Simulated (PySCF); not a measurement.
# C2O4Sm at 2 levels of theory: results, times and hardware

C2O4Sm has 7 atoms, and is taken here as neutral and with spin multiplicity 1. A run at the B3LYP level (115 basis functions) needed 6.3 s in PySCF, on 2 threads of an Arm Neoverse V1, building on an earlier run. Every run below took under a minute.

Neighbour distances: Sm–O 2.21 Å, Sm–C 3.10 Å, C–O 1.20 to 1.32 Å, C–C 1.58 Å. Single points with forces, run with PySCF 2.14.0. Settings: Sm lcecp-0-SVP with ECP52, O def2-SVP, C def2-SVP (115 functions); density fitting; 6 f electrons in the core, outside the multiplicity; started from an earlier run. Each run used 2 threads of an Arm Neoverse V1.
- TPSS: 10 s; energy −405.84269 hartree, HOMO–LUMO gap 1.83 eV, dipole 13.77 D
- B3LYP: 6.3 s; energy −405.79164 hartree, HOMO–LUMO gap 3.06 eV, dipole 14.36 D

No cost ratio is given, because of a start from an earlier run.

The B3LYP run was launched with `OMP_NUM_THREADS=2 python run.py`.

Each time is the wall time of a single run on a host shared with other jobs, which makes it rough. The results hold for the settings shown, and need not be converged.
